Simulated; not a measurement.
# How long does CCSD(T) take for C2H8GeOSi?

C2H8GeOSi (SMILES C=C[SiH](O)[GeH3]) has 13 atoms, and is taken here as neutral and with spin multiplicity 1. A run at the CCSD(T)/def2-SVP level (132 basis functions) finished in 30 s, on 2 threads of an Arm Neoverse V1. Every run below took under a minute.

Neighbour distances include: Ge–Si 2.40 Å, Si–O 1.68 Å, Si–C 1.87 Å, C–C 1.34 Å. Single points, run with an electronic-structure code. Each one ran with 2 threads of an Arm Neoverse V1.

| Method | Basis | Energy (hartree) | Correlation energy (hartree) | Wall time | Notes |
| --- | --- | --- | --- | --- | --- |
| MP2 | def2-TZVPP (295 functions) | −2520.60889 | −0.95195 | 11 s | 17 frozen orbitals |
| CCSD(T) | def2-SVP (132 functions) | −2519.96357 | −0.86323 | 30 s | 17 frozen orbitals |

No cost ratio is given, since the runs differ in settings.

Another geometry was used too. Neighbour distances include: Ge–Si 2.32 Å, Si–O 1.63 Å, Si–C 1.89 Å, C–C 1.32 Å. Single point, run with an electronic-structure code. Settings: def2-SVP (132 functions); no search from other starts. r²SCAN-D4 took 3.3 s on 2 threads of an Arm Neoverse V1. Result: energy −2522.16093 hartree, HOMO–LUMO gap 5.76 eV.

The CCSD(T)/def2-SVP run was launched with `dft run input.yaml --threads 2 --pin off --max-ram 5220MiB --events-out events.jsonl --progress --plain --runs-dir runs`.

Times are wall-clock times, each measured once on a host shared with other jobs, which makes it rough. The times of the program are those of a development build of December 2026. Unless noted, its times include a search for a lower state from other starts. Results belong to these settings; their convergence is not shown here.
